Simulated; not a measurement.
Timings for CHAlBCu: HF and r²SCAN

CHAlBCu has 5 atoms, and is taken here as neutral and with spin multiplicity 1. A run at the r²SCAN-D4/def2-SVP level (82 basis functions) took 6.6 s, on 1 thread of an AMD EPYC (Zen 3).

Neighbour distances: Cu–B 1.95 Å, Al–C 1.83 Å, B–C 1.36 Å, Al–H 1.63 Å. Single points, computed with an electronic-structure code. Each one ran with 1 thread of an AMD EPYC (Zen 3).

Method     Basis                    Energy (hartree)  Wall time  Notes
r²SCAN-D4  def2-SVP (82 functions)  −1945.93689       6.6 s      no search from other starts
HF         STO-3G (38 functions)    −1921.48764       9.9 s

No cost ratio is given, since the runs differ in settings.

The r²SCAN-D4/def2-SVP run was launched with:
    dft run input.yaml --threads 1 --pin off --max-ram 2610MiB --events-out events.jsonl --progress --plain --runs-dir runs

Times are wall-clock times, each measured once on a shared host, where other jobs can slow it. The program was a development build of December 2026, and later builds may differ in speed. Unless noted, its times include a search for a lower state from other starts. The results hold for the settings shown, and need not be converged.
